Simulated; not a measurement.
# What PBE and B2PLYP cost for CHMg

CHMg has 3 atoms, and is taken here as neutral and with spin multiplicity 2. A run at the B2PLYP/def2-QZVPP level (150 basis functions) finished in 19 s, on 1 thread of an Arm Neoverse V1. Every run below took under five minutes.

Neighbour distances: Mg–C 2.10 Å, Mg–H 1.70 Å. The geometry need not be a minimum. Single points, run with an electronic-structure code.

| Method | Basis | Energy (hartree) | Correlation energy (hartree) | Wall time | Hardware | Notes |
| --- | --- | --- | --- | --- | --- | --- |
| BLYP | def2-QZVPP (150 functions) | −238.56969 | – | 32 s | 1 thread, Arm Neoverse V1 | unrestricted |
| PBE | def2-QZVPP (150 functions) | −238.39049 | – | 28 s | 1 thread, Arm Neoverse V1 | unrestricted |
| B97M-V | def2-QZVPP (150 functions) | −238.52972 | – | 89 s | 1 thread, Arm Neoverse V1 | unrestricted |
| r²SCAN | def2-QZVPP (150 functions) | −238.52592 | – | 60 s | 1 thread, Arm Neoverse V1 | unrestricted |
| HF | def2-QZVPP (150 functions) | −237.90214 | – | 12 s | 1 thread, Arm Neoverse V1 | unrestricted |
| B3LYP | def2-QZVPP (150 functions) | −238.59915 | – | 14 s | 1 thread, Arm Neoverse V1 | unrestricted |
| PBE0 | def2-QZVPP (150 functions) | −238.41483 | – | 14 s | 1 thread, Arm Neoverse V1 | unrestricted |
| ωB97M-V | def2-QZVPP (150 functions) | −238.53219 | – | 46 s | 1 thread, Arm Neoverse V1 | unrestricted |
| B2PLYP | def2-QZVPP (150 functions) | −238.42284 | – | 19 s | 1 thread, Arm Neoverse V1 | 6 frozen orbitals; unrestricted |
| MP2 | 6-31++G** (48 functions) | −237.94172 | −0.11046 | 1.4 s | 1 thread, Arm Neoverse V2 | 6 frozen orbitals; restricted open-shell; also forces |
| RPA@PBE | 6-31G (24 functions) | −237.97409 | −0.15033 | 7.0 s | 1 thread, Arm Neoverse V1 | 6 frozen orbitals; unrestricted |
| SC-NEVPT2(3,3) | 6-31G (24 functions) | −237.88303 | – | 0.69 s | 1 thread, Arm Neoverse V1 | restricted open-shell; also forces |
| CCSD(T) | 6-31G (24 functions) | −237.90126 | −0.09004 | 1.3 s | 1 thread, Arm Neoverse V1 | 6 frozen orbitals; restricted open-shell; also forces |
| CCSDT | cc-pVDZ (37 functions) | −237.99412 | −0.14943 | 6.0 s | 1 thread, Arm Neoverse V1 | 6 frozen orbitals; restricted open-shell |
| CCSDT(Q) | 6-31G (24 functions) | −237.90236 | −0.09114 | 3.4 s | 1 thread, Arm Neoverse V1 | 6 frozen orbitals; restricted open-shell |
| CCSDTQ | 6-31G (24 functions) | −237.90243 | −0.09121 | 23 s | 1 thread, Arm Neoverse V1 | 6 frozen orbitals; restricted open-shell |
| full CI | 6-31G (24 functions) | −237.90244 | – | 11 s | 1 thread, Arm Neoverse V1 | 6 frozen orbitals; restricted open-shell |

No ratio to PBE/def2-QZVPP is drawn for the higher levels, because of different hardware or settings or searches for a lower state. ⟨S²⟩ of the unrestricted determinant reaches 1.71, against 0.75 for a pure spin state. CCSDTQ/6-31G lies 1.17 millihartree below CCSD(T)/6-31G.

The B2PLYP/def2-QZVPP run was launched with `dft run in.yaml --threads 1 --pin off --events-out ev --progress --plain --max-ram 2393MiB`.

Each time is the wall time of a single run on a shared host, where other jobs can slow it. The program was a development build of December 2026, and later builds may differ in speed. Unless noted, its times include a search for a lower state from other starts. Results belong to these settings; their convergence is not shown here.
